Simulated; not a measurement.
What LDA and CCSD(T) cost for C3H9OV

C3H9OV (SMILES [CH3][V]([CH3])([CH3])=[O]) has 14 atoms, and is taken here as neutral and with spin multiplicity 1. A run at the CCSD(T)/def2-SVP level (132 basis functions) took 7.5 s, on 4 threads of an AMD EPYC 9R45 (Zen 5). Every run below took under ten seconds.

Neighbour distances: V–O 1.55 Å, V–C 2.00 Å, C–H 1.09 to 1.10 Å. Single points, run with an electronic-structure code. Each run used 4 threads of an AMD EPYC 9R45 (Zen 5).

Method     Basis                       Energy (hartree)  Correlation energy (hartree)  HOMO–LUMO gap (eV)  Dipole (D)  Wall time  Notes
LDA        def2-TZVPP (314 functions)  −1135.26800       –                             3.36                –           0.90 s
BLYP-D4    def2-TZVPP (314 functions)  −1139.06713       –                             3.48                –           1.4 s
B97M-V     def2-TZVPP (314 functions)  −1138.81789       –                             4.08                –           4.4 s
r²SCAN-D4  def2-TZVPP (314 functions)  −1138.94471       –                             3.95                2.26        2.6 s      also forces
HSE06-D4   def2-TZVPP (314 functions)  −1138.59267       –                             5.28                –           2.0 s
LC-ωPBE    def2-TZVPP (314 functions)  −1138.73577       –                             11.28               –           1.7 s
PBE0-D4    def2-TZVPP (314 functions)  −1138.61214       –                             6.07                –           1.9 s
B2PLYP     def2-TZVPP (314 functions)  −1138.74582       –                             –                   –           4.7 s      9 frozen orbitals
MP2        def2-TZVPP (314 functions)  −1137.97323       −1.43348                      –                   –           3.2 s      9 frozen orbitals
RPA@PBE    def2-TZVPP (314 functions)  −1138.59988       −2.16252                      –                   –           3.8 s      9 frozen orbitals
CCSD(T)    def2-SVP (132 functions)    −1137.33154       −1.16330                      –                   –           7.5 s      9 frozen orbitals

With matching settings and hardware, B2PLYP/def2-TZVPP took about 3.2 times as long as BLYP-D4/def2-TZVPP, MP2/def2-TZVPP about 2.2 times and RPA@PBE/def2-TZVPP about 2.6 times. No ratio to BLYP-D4/def2-TZVPP is drawn for r²SCAN-D4/def2-TZVPP or CCSD(T)/def2-SVP, since the runs differ in settings.

The CCSD(T)/def2-SVP run was launched with:
    dft run in.yaml --threads 4 --pin off --events-out ev --progress --plain --max-ram 11315MiB

Times are wall-clock times, each measured once on a shared host, where other jobs can slow it. The times of the program are those of a development build of December 2026. Unless noted, its times include a search for a lower state from other starts. Results belong to these settings; their convergence is not shown here.
